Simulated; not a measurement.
How long does CCSD(T) take for C5H8O?

C5H8O (SMILES C=C(C)C(=C)O) has 14 atoms, and is taken here as neutral and with spin multiplicity 1. A run at the CCSD(T)/def2-TZVPP level (298 basis functions) needed 16 min, on 4 threads of an Arm Neoverse V1.

Neighbour distances: C–O 1.36 Å, C–C 1.33 to 1.50 Å, O–H 0.96 Å, C–H 1.08 to 1.09 Å. Single points, run with an electronic-structure code. Each run used 4 threads of an Arm Neoverse V1.

Method     Basis                       Energy (hartree)  Correlation energy (hartree)  HOMO–LUMO gap (eV)  Dipole (D)  Wall time  Notes
LDA        def2-TZVPP (298 functions)  −268.27230        –                             3.64                –           1.7 s
revPBE-D4  def2-TZVPP (298 functions)  −270.59245        –                             3.69                –           2.8 s
B97M-V     def2-TZVPP (298 functions)  −270.62485        –                             4.11                –           12 s
r²SCAN-D4  def2-TZVPP (298 functions)  −270.48393        –                             4.02                1.73        6.0 s      also forces
BHLYP-D4   def2-TZVPP (298 functions)  −270.48682        –                             7.63                –           3.8 s
HSE06-D4   def2-TZVPP (298 functions)  −270.30960        –                             4.90                –           4.0 s
PBE0-D4    def2-TZVPP (298 functions)  −270.32532        –                             5.67                –           3.6 s
PBE-QIDH   def2-TZVPP (298 functions)  −270.27403        –                             –                   –           8.5 s      6 frozen orbitals
MP2        def2-QZVPP (582 functions)  −270.06994        −1.13242                      –                   –           45 s       6 frozen orbitals
RPA@PBE    def2-TZVPP (298 functions)  −270.58131        −1.71677                      –                   –           8.0 s      6 frozen orbitals
CCSD(T)    def2-TZVPP (298 functions)  −270.07677        −1.15145                      –                   –           16 min     6 frozen orbitals

At the same numerical settings on the same kind of machine, PBE-QIDH/def2-TZVPP took about 5.0 times as long as LDA/def2-TZVPP, RPA@PBE/def2-TZVPP about 4.7 times and CCSD(T)/def2-TZVPP about 560 times. No ratio to LDA/def2-TZVPP is drawn for r²SCAN-D4/def2-TZVPP or MP2/def2-QZVPP, since the runs differ in settings.

The CCSD(T)/def2-TZVPP run was launched with:
    dft run in.yaml --threads 4 --pin off --events-out ev --progress --plain --max-ram 10444MiB

Times are wall-clock times, each measured once on a host shared with other jobs, which makes it rough. The program was a development build of December 2026, and later builds may differ in speed. Unless noted, its times include a search for a lower state from other starts. Results belong to these settings; their convergence is not shown here.
